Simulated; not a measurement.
C7H10 at 3 levels of theory: results, times and hardware

C7H10 (SMILES C=CC1CC1C=C) has 17 atoms, and is taken here as neutral and with spin multiplicity 1. A run at the CCSD(T)/def2-SVP level (148 basis functions) needed 80 s, on 2 threads of an Intel Xeon at 2.5 GHz (Skylake/Cascade Lake).

Neighbour distances: C–C 1.34 to 1.54 Å, C–H 1.09 to 1.10 Å. Single points, run with an electronic-structure code. Hardware for each run: 2 threads of an Intel Xeon at 2.5 GHz (Skylake/Cascade Lake).

Method   Basis                       Energy (hartree)  Correlation energy (hartree)  Wall time  Notes
MP2      def2-TZVPP (357 functions)  −272.06698        −1.14798                      41 s       7 frozen orbitals
CCSD(T)  def2-SVP (148 functions)    −271.68135        −1.05587                      80 s       7 frozen orbitals

No cost ratio is given, since the runs differ in settings.

Another geometry was used too. Neighbour distances: C–C 1.32 to 1.53 Å, C–H 1.08 Å. Single point, run with an electronic-structure code. Settings: def2-SVP (148 functions); no search from other starts. r²SCAN-D4 took 5.1 s on 2 threads of an Intel Xeon at 2.5 GHz (Skylake/Cascade Lake). Result: energy −272.31513 hartree, HOMO–LUMO gap 5.34 eV.

The CCSD(T)/def2-SVP run was launched with:
    dft run input.yaml --threads 2 --pin off --max-ram 5220MiB --events-out events.jsonl --progress --plain --runs-dir runs

Each time is the wall time of a single run on a host shared with other jobs, which makes it rough. The program was a development build of December 2026, and later builds may differ in speed. Unless noted, its times include a search for a lower state from other starts. The results hold for the settings shown, and need not be converged.
